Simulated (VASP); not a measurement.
# The cost of calculations on Si29C3

The system is a periodic cell of composition Si29C3. A run at the HSE06 level (64 atoms, 1×1×1 k mesh) took 7.4 min in VASP, on one NVIDIA H100 GPU and 4 MPI ranks on an AMD EPYC 7R13 (Zen 3).

Cell: 64 atoms, space group P1, edges of 10.609 Å, angles of 90°, 18.65 Å³ per atom. Single points with forces and stress, computed with VASP 6.6.1. Settings: plane waves to 520 eV with PAW (C, Si); no spin polarisation.
- PBEsol (1×1×1 shifted mesh; also fields on a grid): 15 min with 1 MPI rank on an AMD EPYC 7R43 (Zen 3); pressure 0.1 GPa, largest force 0.051 eV/Å
- HSE06 (1×1×1 mesh; PRECFOCK = Fast): 7.4 min on one NVIDIA H100 GPU and 4 MPI ranks on an AMD EPYC 7R13 (Zen 3); pressure 0.0 GPa, largest force 0.779 eV/Å

No ratio is drawn from the two times, since the runs differ in hardware and settings. The time of HSE06 includes a first step with PBE, which took 2.3 min. A busy host probably lengthened the runs of PBEsol and HSE06.

Each step of the HSE06 run was launched with `mpirun -np 4 vasp_gam > vasp.out`.

Each time is the wall time of a single run on a shared host, where other jobs can slow it. Other jobs may have used the GPU too. Results belong to these settings; their convergence is not shown here.
